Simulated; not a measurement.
CH6FSi2 at 2 levels of theory: results, times and hardware

CH6FSi2 (SMILES C.F[SiH][SiH]) has 10 atoms, and is taken here as neutral and with spin multiplicity 2. A run at the r²SCAN-D4/def2-SVP level (94 basis functions) finished in 2.6 s, on 2 threads of an Arm Neoverse V1.

Neighbour distances: Si–Si 2.21 Å, Si–F 1.65 Å, Si–H 1.46 to 1.51 Å, C–H 1.08 Å. No bond of normal length joins CH4 and Si2H2F, which come within 3.38 Å. Single points, computed with an electronic-structure code. Settings: unrestricted. Hardware for each run: 2 threads of an Arm Neoverse V1.

Method     Basis                    Energy (hartree)  Wall time  Notes
r²SCAN-D4  def2-SVP (94 functions)  −720.07534        2.6 s      no search from other starts
HF         STO-3G (34 functions)    −710.01176        0.32 s

No ratio is drawn from the two times, since the runs differ in settings.

The r²SCAN-D4/def2-SVP run was launched with:
    dft run input.yaml --threads 2 --pin off --max-ram 4350MiB --events-out events.jsonl --progress --plain --runs-dir runs

Times are wall-clock times, each measured once on a shared host, where other jobs can slow it. The times of the program are those of a development build of December 2026. Unless noted, its times include a search for a lower state from other starts. The results hold for the settings shown, and need not be converged.
